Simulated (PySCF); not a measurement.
# C3N3Nd at 2 levels of theory: results, times and hardware

C3N3Nd has 7 atoms, and is taken here as neutral and with spin multiplicity 1. A run at the TPSSh level (117 basis functions) finished in 9.3 s in PySCF, on 2 threads of an Arm Neoverse V2, building on an earlier run. Every run below took under ten seconds.

Neighbour distances: Nd–N 2.26 Å, Nd–C 3.45 Å, C–N 1.19 Å. Single points with forces, computed with PySCF 2.14.0. Settings: Nd lcecp-1-SVP with ECP49, N def2-SVP, C def2-SVP (117 functions); density fitting; 3 f electrons in the core, outside the multiplicity; started from an earlier run. Hardware for each run: 2 threads of an Arm Neoverse V2.

| Method | Energy (hartree) | HOMO–LUMO gap (eV) | Wall time |
| --- | --- | --- | --- |
| r²SCAN | −312.14203 | 3.69 | 9.1 s |
| TPSSh | −312.30601 | 4.14 | 9.3 s |

No ratio is drawn from the two times, because of a start from an earlier run.

The TPSSh run was launched with `OMP_NUM_THREADS=2 python run.py`.

Times are wall-clock times, each measured once on a shared host, where other jobs can slow it. The results hold for the settings shown, and need not be converged.
